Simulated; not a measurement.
# Sn36Se35F: results and run times by method

The system is a supercell of composition Sn36Se35F with a charge of −1 per cell. A run at the HSE06 level (72 atoms, 1×1×1 shifted k mesh) took 85 s, on one NVIDIA H100 GPU and 4 threads of an AMD EPYC 7R13 (Zen 3), building on an earlier run. Every run below took under five minutes.

Cell: 72 atoms, edges of 11.812, 12.624 and 13.676 Å, angles of 90°, 28.32 Å³ per atom. Single points with forces, computed with an electronic-structure code. Settings: no spin polarisation. Each one ran with one NVIDIA H100 GPU and 4 threads of an AMD EPYC 7R13 (Zen 3).

| Method | Basis | k mesh | Gap (eV) | Largest force (eV/Å) | Wall time | Notes |
| --- | --- | --- | --- | --- | --- | --- |
| PBE | PAW (an earlier set), 420 eV | 2×2×2 shifted | 0.47 | 0.099 | 28 s | started from an earlier run; also populations and analysis of states |
| r²SCAN | PAW (an earlier set), 500 eV | 1×1×1 shifted | 0.76 | 0.394 | 9.7 s |  |
| HSE06 | PAW (an earlier set), 420 eV | 1×1×1 shifted | 0.93 | 0.381 | 85 s | started from an earlier run; also populations and analysis of states |

No ratio to PBE is drawn for r²SCAN or HSE06, since the runs differ in settings. At one k point in this cell, the results of HSE06 may be off.

Times are wall-clock times, each measured once on a shared host, where other jobs can slow it. Other jobs may have used the GPU too. The program was a development build of December 2026, and later builds may differ in speed. Gaps lie between the cell's highest filled and lowest empty level on the k mesh. Results belong to these settings; their convergence is not shown here.
